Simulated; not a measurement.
# Li3Al3: results and run times by method

Li3Al3 has 6 atoms, and is taken here with a charge of +1 and with spin multiplicity 2. A run at the PBE0-D4/def2-TZVP level (153 basis functions) needed 9.0 s, on 4 threads of an Arm Neoverse V1, building on an earlier run. Every run below took under a minute.

Neighbour distances: Al–Al 2.52 to 2.58 Å, Li–Al 2.66 to 2.89 Å. Single points, computed with an electronic-structure code. Settings: def2-TZVP (153 functions); unrestricted; no search from other starts; started from an earlier run. Hardware for each run: 4 threads of an Arm Neoverse V1.

| Method | Energy (hartree) | Wall time |
| --- | --- | --- |
| PBE-D4 | −749.21100 | 3.0 s |
| r²SCAN-D4 | −749.57082 | 17 s |
| PBE0-D4 | −749.27512 | 9.0 s |

No ratio to PBE-D4 is drawn for r²SCAN-D4 or PBE0-D4, because of a start from an earlier run.

The PBE0-D4 run was launched with `dft run in.yaml --threads 4 --pin off --events-out ev --progress --plain --max-ram 3916MiB`.

Each time is the wall time of a single run on a host shared with other jobs, which makes it rough. The program was a development build of December 2026, and later builds may differ in speed. The results hold for the settings shown, and need not be converged.
